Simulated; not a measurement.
# Timings for C6H7FOSi: PBE0, CCSD(T) and more

C6H7FOSi (SMILES O[SiH2]c1cccc(F)c1) has 16 atoms, and is taken here as neutral and with spin multiplicity 3, which need not be its ground state. A run at the CCSD(T)/def2-SVP level (165 basis functions) took 7.9 min, on 4 threads of an Arm Neoverse V1. Every run below took under ten minutes.

Neighbour distances include: Si–O 1.68 Å, Si–C 1.85 Å, C–F 1.33 Å, C–C 1.36 to 1.52 Å. Single points, run with an electronic-structure code. Settings: unrestricted. Each one ran with 4 threads of an Arm Neoverse V1.

| Method | Basis | Energy (hartree) | Correlation energy (hartree) | Wall time | Notes |
| --- | --- | --- | --- | --- | --- |
| MP2 | def2-TZVPP (388 functions) | −696.11021 | −1.46653 | 37 s | 13 frozen orbitals |
| CCSD(T) | def2-SVP (165 functions) | −695.35892 | −1.29591 | 7.9 min | 13 frozen orbitals |

No cost ratio is given, since the runs differ in settings. ⟨S²⟩ of the unrestricted determinant reaches 2.34, against 2.00 for a pure spin state.

Another geometry was used too. Neighbour distances include: Si–O 1.67 Å, Si–C 1.88 Å, C–F 1.34 Å, C–C 1.39 to 1.41 Å. Single point, computed with an electronic-structure code. Settings: def2-SVPD (246 functions); unrestricted. PBE0 took 26 s on 4 threads of an Arm Neoverse V1. Result: energy −696.36344 hartree.

The CCSD(T)/def2-SVP run was launched with `dft run input.yaml --threads 4 --pin off --max-ram 7830MiB --events-out events.jsonl --progress --plain --runs-dir runs`.

Times are wall-clock times, each measured once on a shared host, where other jobs can slow it. The times of the program are those of a development build of December 2026. Unless noted, its times include a search for a lower state from other starts. Results belong to these settings; their convergence is not shown here.
